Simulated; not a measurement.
# SnGeH2F2 at 3 levels of theory: results, times and hardware

SnGeH2F2 has 6 atoms, and is taken here as neutral and with spin multiplicity 1. A run at the CCSD(T)/def2-SVP level (96 basis functions) took 9.3 s, on 1 thread of an AMD EPYC 9R45 (Zen 5). Every run below took under ten seconds.

Neighbour distances include: Sn–Ge 2.99 Å, Sn–F 1.97 Å, Ge–F 1.80 Å, Sn–H 2.06 Å. Single points, run with an electronic-structure code. Settings: core potential. Each run used 1 thread of an AMD EPYC 9R45 (Zen 5).

| Method | Basis | Energy (hartree) | Correlation energy (hartree) | HOMO–LUMO gap (eV) | Dipole (D) | Wall time | Notes |
| --- | --- | --- | --- | --- | --- | --- | --- |
| PBE0 | def2-TZVPD (208 functions) | −2491.90894 | – | 4.59 | 0.88 | 6.6 s | also forces |
| MP2 | def2-TZVPP (188 functions) | −2489.97313 | −1.06874 | – | – | 4.2 s | 15 frozen orbitals |
| CCSD(T) | def2-SVP (96 functions) | −2489.10233 | −0.73455 | – | – | 9.3 s | 15 frozen orbitals |

No ratio to PBE0/def2-TZVPD is drawn for MP2/def2-TZVPP or CCSD(T)/def2-SVP, since the runs differ in settings.

The CCSD(T)/def2-SVP run was launched with `dft run input.yaml --threads 1 --pin off --max-ram 2610MiB --events-out events.jsonl --progress --plain --runs-dir runs`.

Each time is the wall time of a single run on a shared host, where other jobs can slow it. The program was a development build of December 2026, and later builds may differ in speed. Unless noted, its times include a search for a lower state from other starts. Results belong to these settings; their convergence is not shown here.
